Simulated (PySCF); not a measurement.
# C6H17FSi2 at 2 levels of theory: results, times and hardware

C6H17FSi2 (SMILES C[Si](C)(C)C[Si](C)(C)F) has 26 atoms, and is taken here as neutral and with spin multiplicity 1. A run at the B3LYP/def2-SVP level (219 basis functions) needed 23 s in PySCF, on 1 thread of an AMD EPYC 7B13 (Zen 3). Every run below took under five minutes.

Neighbour distances: Si–F 1.64 Å, Si–C 1.90 to 1.91 Å, C–H 1.08 to 1.09 Å. NMR calculation, computed with PySCF 2.14.0 (with in-house routines). Settings: pcSseg-1 (252 functions); density fitting; continuum solvent, methanol. ωB97X-D took 83 s on 1 thread of an AMD EPYC 7B13 (Zen 3). Result: mean C shielding 185.3 ppm, mean H shielding 31.70 ppm, HOMO–LUMO gap 12.65 eV.

The geometry is the same as above. Single point, computed with PySCF 2.14.0 (with in-house routines). Settings: def2-SVP (219 functions); density fitting; continuum solvent, methanol. B3LYP took 23 s on 1 thread of an AMD EPYC 7B13 (Zen 3). Result: energy −917.45434 hartree, HOMO–LUMO gap 8.70 eV, dipole 2.40 D.

Times are wall-clock times, each measured once on a shared host, where other jobs can slow it. The results hold for the settings shown, and need not be converged.
